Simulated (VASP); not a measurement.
# LaPO4: results and run times by method

The system is a crystal of composition LaPO4. A run at the r²SCAN level (18 atoms, 4×4×4 k mesh) took 21 min in VASP, with 1 MPI rank on an Intel Xeon Platinum 8488C (Sapphire Rapids).

Cell: 18 atoms, space group P6_222, edges of 7.218, 7.218 and 6.455 Å, angles of 90°, 90° and 120°, 16.18 Å³ per atom. Single points with forces, stress and field gradients, computed with VASP 6.6.1. Settings: plane waves to 520 eV with PAW (La, O, P); a 4×4×4 k mesh; no spin polarisation. Each one ran with 1 MPI rank on an Intel Xeon Platinum 8488C (Sapphire Rapids).
- PBE: 7.8 min; gap 4.92 eV, pressure 3.6 GPa, largest force 0.703 eV/Å
- r²SCAN: 21 min; gap 5.69 eV, pressure 0.2 GPa, largest force 0.023 eV/Å

At the same numerical settings on the same kind of machine, r²SCAN took about 2.7 times as long as PBE. The gap is 0.77 eV wider with r²SCAN than with PBE. The time of r²SCAN includes a first step with PBE, which took 4.9 min.

Each step of the r²SCAN run was launched with `mpirun -np 1 vasp_std > vasp.out`.

Times are wall-clock times, each measured once on a shared host, where other jobs can slow it. Gaps are read on the k mesh, which can miss the band edges. The results hold for the settings shown, and need not be converged.
